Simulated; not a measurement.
# The cost of calculations on Si2H2Cl2F2

Si2H2Cl2F2 has 8 atoms, and is taken here with a charge of −1 and with spin multiplicity 2. A run at the B3LYP-D3(BJ)/6-31G* level (104 basis functions) needed 3.4 s, on 4 threads of an Arm Neoverse V2. Every run below took under five minutes.

Neighbour distances: Si–Cl 2.03 to 2.05 Å, Si–Si 2.34 Å, Si–F 1.58 Å, Si–H 1.48 Å. Single points, computed with an electronic-structure code. Settings: unrestricted. Each one ran with 4 threads of an Arm Neoverse V2.

| Method | Basis | Energy (hartree) | Wall time | Notes |
| --- | --- | --- | --- | --- |
| B3LYP-D3(BJ) | 6-31G* (104 functions) | −1704.21879 | 3.4 s | scalar-relativistic |
| ωB97 | aug-cc-pVDZ (172 functions) | −1700.45737 | 73 s | no search from other starts; also forces |

No cost ratio is given, since the runs differ in settings.

The B3LYP-D3(BJ)/6-31G* run was launched with `dft run in.yaml --threads 4 --pin off --events-out ev --progress --plain --max-ram 10444MiB`.

Times are wall-clock times, each measured once on a shared host, where other jobs can slow it. The program was a development build of December 2026, and later builds may differ in speed. Unless noted, its times include a search for a lower state from other starts. Results belong to these settings; their convergence is not shown here.
